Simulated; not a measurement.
C2H6AlNO: results and run times by method

C2H6AlNO (SMILES C[O][Al]1[CH2][NH]1) has 11 atoms, and is taken here as neutral and with spin multiplicity 1. A run at the CCSD(T)/def2-TZVPP level (250 basis functions) finished in 91 s, on 4 threads of an Arm Neoverse V2. Every run below took under five minutes.

Neighbour distances include: Al–O 1.66 Å, Al–N 1.72 Å, Al–C 1.90 Å, C–O 1.40 Å. Single points, run with an electronic-structure code. Each run used 4 threads of an Arm Neoverse V2.

Method     Basis                       Energy (hartree)  Correlation energy (hartree)  HOMO–LUMO gap (eV)  Dipole (D)  Wall time  Notes
PBE-D4     def2-TZVPP (250 functions)  −451.93393        –                             3.42                1.59        1.8 s      also forces
r²SCAN-D4  def2-TZVPP (250 functions)  −452.17743        –                             4.03                1.69        3.4 s      also forces
PBE0-D4    def2-TZVPP (250 functions)  −451.96737        –                             5.60                –           2.0 s
ωB97M-V    def2-TZVPP (250 functions)  −452.21958        –                             9.57                1.76        7.5 s      also forces
ωB97X-V    def2-TZVPP (250 functions)  −452.21173        –                             9.97                –           5.5 s
B2PLYP     def2-TZVPP (250 functions)  −452.03986        –                             –                   –           3.7 s      9 frozen orbitals
MP2        def2-QZVPP (478 functions)  −451.48674        −0.92286                      –                   –           14 s       9 frozen orbitals
CCSD(T)    def2-TZVPP (250 functions)  −451.47417        −0.92796                      –                   –           91 s       9 frozen orbitals

With matching settings and hardware, r²SCAN-D4/def2-TZVPP took about 1.9 times as long as PBE-D4/def2-TZVPP, and ωB97M-V/def2-TZVPP about 4.2 times. No ratio to PBE-D4/def2-TZVPP is drawn for the other higher levels, since the runs differ in settings.

The CCSD(T)/def2-TZVPP run was launched with:
    dft run in.yaml --threads 4 --pin off --events-out ev --progress --plain --max-ram 10444MiB

Each time is the wall time of a single run on a shared host, where other jobs can slow it. The program was a development build of December 2026, and later builds may differ in speed. Unless noted, its times include a search for a lower state from other starts. The results hold for the settings shown, and need not be converged.
